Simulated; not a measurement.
# Timings for InNH3F3: PBE, PBE0 and more

InNH3F3 has 8 atoms, and is taken here as neutral and with spin multiplicity 3, which need not be its ground state. A run at the PBE0-D4/def2-TZVP level (192 basis functions) needed 24 s, on 4 threads of an Arm Neoverse N1.

Neighbour distances: In–F 1.96 Å, In–N 2.28 Å, N–H 1.02 Å. Single points, run with an electronic-structure code. Settings: def2-TZVP (192 functions); unrestricted; no search from other starts; core potential. Hardware for each run: 4 threads of an Arm Neoverse N1.

| Method | Energy (hartree) | Wall time | Notes |
| --- | --- | --- | --- |
| PBE-D4 | −545.97126 | 17 s | started from an earlier run |
| r²SCAN-D4 | −546.22469 | 27 s | started from an earlier run |
| PBE0-D4 | −545.93493 | 24 s |  |

No ratio to PBE-D4 is drawn for r²SCAN-D4 or PBE0-D4, because of different settings or a start from an earlier run.

The PBE0-D4 run was launched with `dft run in.yaml --threads 4 --pin off --events-out ev --progress --plain --max-ram 3916MiB`.

Each time is the wall time of a single run on a shared host, where other jobs can slow it. The times of the program are those of a development build of December 2026. Results belong to these settings; their convergence is not shown here.
